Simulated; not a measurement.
# Timings for Li3LaSb2: PBEsol and r²SCAN

The system is a crystal of composition Li3LaSb2. A relaxation of cell and atoms at the r²SCAN+rVV10 level (6 atoms, 6×6×2 k mesh) finished in 47 s, on 2 threads of an AMD EPYC 7R13 (Zen 3). Every run below took under five minutes.

Starting cell: 6 atoms, space group P4/mmm, edges of 3.629, 3.629 and 10.534 Å, angles of 90°, 23.12 Å³ per atom. Relaxation of cell and atoms, computed with an electronic-structure code. Settings: plane waves to 500 eV with PAW; a 6×6×2 k mesh; no spin polarisation. r²SCAN+rVV10 took 47 s on 2 threads of an AMD EPYC 7R13 (Zen 3). Result: relaxed volume 24.36 Å³/atom, no gap.

Starting cell: 12 atoms, space group P1, edges of 7.280, 3.615 and 10.580 Å, angles of 89.6°, 89.1° and 89.8°, 23.20 Å³ per atom. Relaxation of cell and atoms, computed with an electronic-structure code. Further output: fields on a grid. Settings: plane waves to 420 eV with PAW; a 4×6×2 k mesh; no spin polarisation. PBEsol took 3.0 min on one NVIDIA H100 GPU and 2 threads of an AMD EPYC 7R13 (Zen 3). Result: relaxed volume 23.49 Å³/atom, gap 0.55 eV.

The r²SCAN+rVV10 run was launched with `dft run input.yaml --threads 2 --pin off --max-ram 29491MiB --backend cpu --events-out ev --progress --plain --runs-dir out`.

Each time is the wall time of a single run on a host shared with other jobs, which makes it rough. Other jobs may have used the GPU too. The times of the program are those of a development build of December 2026. Gaps are read on the k mesh, which can miss the band edges. The results hold for the settings shown, and need not be converged.
